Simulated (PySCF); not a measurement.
# The cost of calculations on Yb2H6

Yb2H6 has 8 atoms, and is taken here as neutral and with spin multiplicity 1. A run at the B3LYP level (96 basis functions) finished in 10 s in PySCF, on 2 threads of an Arm Neoverse N1, building on an earlier run. Every run below took under a minute.

Neighbour distances: Yb–Yb 3.46 Å, Yb–H 1.96 to 2.13 Å. Single points with forces, run with PySCF 2.14.0. Settings: Yb lcecp-1-SVP with ECP59, H def2-SVP (96 functions); density fitting; 13 f electrons in the core, outside the multiplicity; started from an earlier run. Each one ran with 2 threads of an Arm Neoverse N1.
- revPBE: 11 s; energy −82.39326 hartree, HOMO–LUMO gap 3.20 eV
- B3LYP: 10 s; energy −82.38705 hartree, HOMO–LUMO gap 4.69 eV
- PBE0: 10 s; energy −82.30137 hartree, HOMO–LUMO gap 5.07 eV
- ωB97X: 14 s; energy −82.34227 hartree, HOMO–LUMO gap 9.13 eV

No ratio to revPBE is drawn for B3LYP, PBE0 or ωB97X, because of a start from an earlier run.

The B3LYP run was launched with `OMP_NUM_THREADS=2 python run.py`.

Each time is the wall time of a single run on a shared host, where other jobs can slow it. The results hold for the settings shown, and need not be converged.
